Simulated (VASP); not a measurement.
# How long does r²SCAN take for Re?

The system is a crystal of composition Re. A relaxation of cell and atoms at the r²SCAN level (1 atom, 10×10×10 k mesh) needed 43 s in VASP, with 1 MPI rank on an Intel Xeon 6975P-C (Granite Rapids).

Starting cell: 1 atom, space group Pm-3m, edges of 2.530 Å, angles of 90°, 16.19 Å³ per atom. Relaxations of cell and atoms, computed with VASP 6.6.1. Settings: plane waves to 600 eV with PAW (Re); no spin polarisation.
- PBE (17×17×17 mesh): 29 s with 1 MPI rank on an Intel Xeon; relaxed volume 17.09 Å³/atom, no gap
- r²SCAN (10×10×10 mesh): 43 s with 1 MPI rank on an Intel Xeon 6975P-C (Granite Rapids); relaxed volume 16.74 Å³/atom, no gap

No cost ratio is given, since the runs differ in hardware and settings. The time of r²SCAN includes a first step with PBE, which took 2.4 s.

Each step of the r²SCAN run was launched with `mpirun -np 1 vasp_std > vasp.out`.

Times are wall-clock times, each measured once on a shared host, where other jobs can slow it. Results belong to these settings; their convergence is not shown here.
